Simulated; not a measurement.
# How long does r²SCAN take for C2H6ClSc?

C2H6ClSc has 10 atoms, and is taken here as neutral and with spin multiplicity 3, which need not be its ground state. A run at the r²SCAN-D4/def2-SVP level (107 basis functions) took 4.2 s, on 2 threads of an Arm Neoverse V2. Every run below took under ten seconds.

Neighbour distances include: Sc–Cl 2.67 Å, Sc–C 2.18 Å, C–C 1.46 Å, Sc–H 1.77 Å. Single points, run with an electronic-structure code. Settings: unrestricted. Hardware for each run: 2 threads of an Arm Neoverse V2.

| Method | Basis | Energy (hartree) | Wall time | Notes |
| --- | --- | --- | --- | --- |
| r²SCAN-D4 | def2-SVP (107 functions) | −1300.15175 | 4.2 s | no search from other starts |
| HF | STO-3G (43 functions) | −1284.92211 | 0.32 s |  |

No cost ratio is given, since the runs differ in settings.

The r²SCAN-D4/def2-SVP run was launched with `dft run input.yaml --threads 2 --pin off --max-ram 5220MiB --events-out events.jsonl --progress --plain --runs-dir runs`.

Each time is the wall time of a single run on a host shared with other jobs, which makes it rough. The program was a development build of December 2026, and later builds may differ in speed. Unless noted, its times include a search for a lower state from other starts. Results belong to these settings; their convergence is not shown here.
